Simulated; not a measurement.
# The cost of calculations on NiF2

The system is a crystal of composition NiF2. A relaxation of cell and atoms at the r²SCAN level (6 atoms, 5×5×7 k mesh) needed 1.8 min, on 4 threads of an Intel Xeon Platinum 8488C (Sapphire Rapids).

Starting cell: 6 atoms, space group Pnnm, edges of 4.585, 4.676 and 3.080 Å, angles of 90°, 11.00 Å³ per atom. Relaxations of cell and atoms, run with an electronic-structure code.

| Method | Basis | k mesh | Relaxed volume (Å³/atom) | Gap (eV) | Wall time | Hardware | Notes |
| --- | --- | --- | --- | --- | --- | --- | --- |
| PBE+U | PAW, 420 eV | 6×6×8 | 11.55 | 1.64 | 2.7 min | 1 thread, Intel Xeon 6975P-C (Granite Rapids) | U = 6.2 eV on Ni; no spin polarisation |
| r²SCAN | PAW, 500 eV | 5×5×7 | 11.03 | 3.08 | 1.8 min | 4 threads, Intel Xeon Platinum 8488C (Sapphire Rapids) | spin-polarised; also populations and fields on a grid |

No cost ratio is given, since the runs differ in hardware and settings.

The r²SCAN run was launched with `dft run input.yaml --threads 4 --pin off --max-ram 8192MiB --backend cpu --events-out ev --progress --plain --runs-dir out`.

Each time is the wall time of a single run on a host shared with other jobs, which makes it rough. The program was a development build of December 2026, and later builds may differ in speed. With spin, its times can include a search for a lower state. Gaps are read on the k mesh, which can miss the band edges. Some runs may not have reached the lowest state. Results belong to these settings; their convergence is not shown here.
